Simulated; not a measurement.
# What PBE and PBE0 cost for MoSO3

MoSO3 has 5 atoms, and is taken here with a charge of −1 and with spin multiplicity 2. A run at the PBE0-D4/def2-TZVPD level (206 basis functions) needed 14 s, on 4 threads of an Arm Neoverse V1, building on an earlier run.

Neighbour distances: Mo–S 2.31 Å, Mo–O 1.76 Å. Single points, run with an electronic-structure code. Settings: def2-TZVPD (206 functions); unrestricted; no search from other starts; core potential; started from an earlier run. Each run used 4 threads of an Arm Neoverse V1.
- PBE-D4: 9.0 s; energy −692.08535 hartree
- r²SCAN-D4: 42 s; energy −692.33651 hartree
- PBE0-D4: 14 s; energy −692.01309 hartree

No ratio to PBE-D4 is drawn for r²SCAN-D4 or PBE0-D4, because of a start from an earlier run.

The PBE0-D4 run was launched with `dft run in.yaml --threads 4 --pin off --events-out ev --progress --plain --max-ram 3916MiB`.

Times are wall-clock times, each measured once on a host shared with other jobs, which makes it rough. The program was a development build of December 2026, and later builds may differ in speed. The results hold for the settings shown, and need not be converged.
